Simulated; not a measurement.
# What PBE and CCSD(T) cost for C5O5W

C5O5W has 11 atoms, and is taken here as neutral and with spin multiplicity 1. A run at the CCSD(T)/def2-SVP level (161 basis functions) took 28 s, on 8 threads of an Intel Xeon 6975P-C (Granite Rapids). Every run below took under a minute.

Neighbour distances: W–C 1.95 to 2.07 Å, C–O 1.14 to 1.15 Å. Single points, computed with an electronic-structure code. Settings: core potential. Each one ran with 8 threads of an Intel Xeon 6975P-C (Granite Rapids).

| Method | Basis | Energy (hartree) | Dipole (D) | Wall time | Notes |
| --- | --- | --- | --- | --- | --- |
| LDA | def2-TZVPP | −629.64339 | 2.50 | 1.5 s | also forces |
| PBE-D4 | def2-TZVPP | −633.57300 | 2.52 | 2.2 s | also forces |
| B97M-V | def2-TZVPP | −633.99347 | 2.78 | 6.6 s | also forces |
| r²SCAN-D4 | def2-TZVPP | −633.86889 | 2.69 | 3.7 s | also forces |
| B3LYP-D4 | def2-TZVPP | −634.13881 | 2.78 | 5.3 s | also forces |
| PBE0-D4 | def2-TZVPP | −633.47205 | 2.79 | 4.1 s | also forces |
| ωB97M-V | def2-TZVPP | −633.85985 | 2.89 | 9.4 s | also forces |
| B2PLYP | def2-TZVPP | −633.60743 | – | 6.0 s |  |
| MP2 | def2-TZVPP | −632.73195 | – | 9.2 s |  |
| CCSD(T) | def2-SVP (161 functions) | −631.56761 | – | 28 s |  |

On like hardware and at like settings, r²SCAN-D4/def2-TZVPP took about 1.7 times as long as PBE-D4/def2-TZVPP, and ωB97M-V/def2-TZVPP about 4.3 times. No ratio to PBE-D4/def2-TZVPP is drawn for B2PLYP/def2-TZVPP, MP2/def2-TZVPP or CCSD(T)/def2-SVP, since the runs differ in settings.

The CCSD(T)/def2-SVP run was launched with `dft run input.yaml --threads 8 --pin off --max-ram 18432MiB --backend cpu --events-out ev --progress --plain --runs-dir out`.

Times are wall-clock times, each measured once on a host shared with other jobs, which makes it rough. The times of the program are those of a development build of December 2026. Unless noted, its times include a search for a lower state from other starts. Results belong to these settings; their convergence is not shown here.
